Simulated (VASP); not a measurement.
Timings for GaAl15As15P: PBEsol and HSE06

The system is a periodic cell of composition GaAl15As15P. A run at the HSE06 level (64 atoms, 1×1×1 k mesh) took 6.4 min in VASP, on one NVIDIA H100 GPU and 1 MPI rank on an Intel Xeon Platinum 8481C (Sapphire Rapids).

Cell: 64 atoms, space group P1, edges of 11.321 Å, angles of 90°, 22.67 Å³ per atom. Single points with forces and stress, computed with VASP 6.6.1. Settings: plane waves to 520 eV with PAW (Al, As, Ga_d, P); no spin polarisation.

Method  k mesh         Gap (eV)  Pressure (GPa)  Largest force (eV/Å)  Wall time  Hardware                                                                   Notes
PBEsol  1×1×1 shifted  1.90      0.3             0.034                 35 min     1 MPI rank, Intel Xeon Platinum 8481C (Sapphire Rapids)                    symmetry off; also fields on a grid
HSE06   1×1×1          2.07      0.4             0.072                 6.4 min    1 × NVIDIA H100 + 1 MPI rank, Intel Xeon Platinum 8481C (Sapphire Rapids)  PRECFOCK = Fast

No ratio is drawn from the two times, since the runs differ in hardware and settings. The time of HSE06 includes a first step with PBE, which took 53 s.

Each step of the HSE06 run was launched with:
    mpirun -np 1 vasp_gam > vasp.out

Times are wall-clock times, each measured once on a shared host, where other jobs can slow it. Gaps are read on the k mesh, which can miss the band edges. The results hold for the settings shown, and need not be converged.
